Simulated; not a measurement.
# How long does PBE0 take for Be7O8?

Be7O8 has 15 atoms, and is taken here as neutral and with spin multiplicity 3, which need not be its ground state. A run at the PBE0-D4/def2-TZVP level (381 basis functions) took 54 s, on 4 threads of an Arm Neoverse V2. Every run below took under a minute.

Neighbour distances: O–O 1.55 Å, Be–O 1.43 to 1.67 Å, Be–Be 2.22 to 2.36 Å. Single points, computed with an electronic-structure code. Settings: def2-TZVP (381 functions); unrestricted; no search from other starts. Hardware for each run: 4 threads of an Arm Neoverse V2.

| Method | Energy (hartree) | Wall time | Notes |
| --- | --- | --- | --- |
| PBE-D4 | −705.19034 | 20 s | started from an earlier run |
| r²SCAN-D4 | −705.68130 | 39 s | started from an earlier run |
| PBE0-D4 | −705.19023 | 54 s |  |

No ratio to PBE-D4 is drawn for r²SCAN-D4 or PBE0-D4, because of different settings or a start from an earlier run.

The PBE0-D4 run was launched with `dft run in.yaml --threads 4 --pin off --events-out ev --progress --plain --max-ram 6963MiB`.

Each time is the wall time of a single run on a shared host, where other jobs can slow it. The program was a development build of December 2026, and later builds may differ in speed. Results belong to these settings; their convergence is not shown here.
